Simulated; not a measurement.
# BeI2 at 2 levels of theory: results, times and hardware

The system is a crystal of composition BeI2. A relaxation of cell and atoms at the r²SCAN+rVV10 level (6 atoms, 4×4×6 k mesh) took 7.4 min, on 2 threads of an Intel Xeon at 2.5 GHz (Skylake/Cascade Lake). Every run below took under ten minutes.

Starting cell: 6 atoms, space group Pnnm, edges of 6.434, 7.045 and 3.703 Å, angles of 90°, 27.98 Å³ per atom. Relaxation of cell and atoms, computed with an electronic-structure code. Further output: fields on a grid. Settings: plane waves to 500 eV with PAW; a 4×4×6 k mesh; no spin polarisation. r²SCAN+rVV10 took 7.4 min on 2 threads of an Intel Xeon at 2.5 GHz (Skylake/Cascade Lake). Result: relaxed volume 30.10 Å³/atom, gap 2.85 eV.

Starting cell: 6 atoms, space group Pnnm, edges of 6.885, 7.020 and 4.584 Å, angles of 90°, 36.93 Å³ per atom. Relaxation of cell and atoms, computed with an electronic-structure code. Settings: plane waves to 420 eV with PAW; a 4×4×6 k mesh; no spin polarisation. PBEsol took 3.5 min on 2 threads of an Intel Xeon at 2.5 GHz (Skylake/Cascade Lake). Result: relaxed volume 27.98 Å³/atom, gap 2.51 eV.

The r²SCAN+rVV10 run was launched with `dft run input.yaml --threads 2 --pin off --max-ram 2211MiB --backend cpu --events-out ev --progress --plain --runs-dir out`.

Each time is the wall time of a single run on a shared host, where other jobs can slow it. The program was a development build of December 2026, and later builds may differ in speed. Gaps are read on the k mesh, which can miss the band edges. Results belong to these settings; their convergence is not shown here.
